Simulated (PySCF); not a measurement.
# What HSE06 and PBE0 cost for C4H5O4S

C4H5O4S (SMILES C=CC(=O)CS(=O)(=O)[O-]) has 14 atoms, and is taken here with a charge of −1 and with spin multiplicity 1. An NMR calculation at the PBE0/pcSseg-1 level (185 basis functions) took 30 s in PySCF, on 1 thread of an Arm Neoverse V1. Every run below took under a minute.

Neighbour distances include: S–O 1.45 to 1.46 Å, C–S 1.89 Å, C–O 1.22 Å, C–C 1.33 to 1.48 Å. NMR calculations with field gradients and a triplet excitation, computed with PySCF 2.14.0 (with in-house routines). Settings: density fitting. Each one ran with 1 thread of an Arm Neoverse V1.
- HSE06 (6-31G, 95 functions): 32 s; mean C shielding 71.9 ppm, mean H shielding 27.66 ppm, HOMO–LUMO gap 4.20 eV
- PBE0 (pcSseg-1, 185 functions): 30 s; mean C shielding 50.3 ppm, mean H shielding 26.16 ppm, HOMO–LUMO gap 4.75 eV

No cost ratio is given, since the runs differ in settings.

Each time is the wall time of a single run on a host shared with other jobs, which makes it rough. The results hold for the settings shown, and need not be converged.
